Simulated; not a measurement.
# Timings for Zn15S15Cl: PBE, HSE06 and more

The system is a supercell of composition Zn15S15Cl. A run at the HSE06 level (31 atoms, 1×1×1 shifted k mesh) finished in 4.4 min, on 8 threads of an Arm Neoverse V1, building on an earlier run. Every run below took under five minutes.

Cell: 31 atoms, edges of 9.429 Å, angles of 109.5°, 20.81 Å³ per atom. Single points with forces, run with an electronic-structure code. Settings: a 1×1×1 shifted k mesh; spin-polarised; total moment held. Each run used 8 threads of an Arm Neoverse V1.

| Method | Basis | Gap (eV) | Largest force (eV/Å) | Net moment (μB) | Wall time | Notes |
| --- | --- | --- | --- | --- | --- | --- |
| PBE | PAW (an earlier set), 550 eV | 0.01 | 0.038 | 1.00 | 24 s |  |
| r²SCAN | PAW (an earlier set), 500 eV | 0.02 | 0.139 | 1.00 | 38 s |  |
| HSE06 | PAW (an earlier set), 420 eV | – | 0.089 | – | 4.4 min | started from an earlier run; also populations, field gradients and analysis of states |

No ratio to PBE is drawn for r²SCAN or HSE06, since the runs differ in settings. At one k point in this cell, the results of HSE06 may be off.

The HSE06 run was launched with `dft run input.yaml --threads 8 --pin off --max-ram 19783MiB --backend cpu --events-out ev --progress --plain --runs-dir out`.

Each time is the wall time of a single run on a shared host, where other jobs can slow it. The program was a development build of December 2026, and later builds may differ in speed. With spin, its times can include a search for a lower state. Gaps lie between the cell's highest filled and lowest empty level on the k mesh. The 1×1×1 mesh is coarse, and a denser one would cost more. Results belong to these settings; their convergence is not shown here.
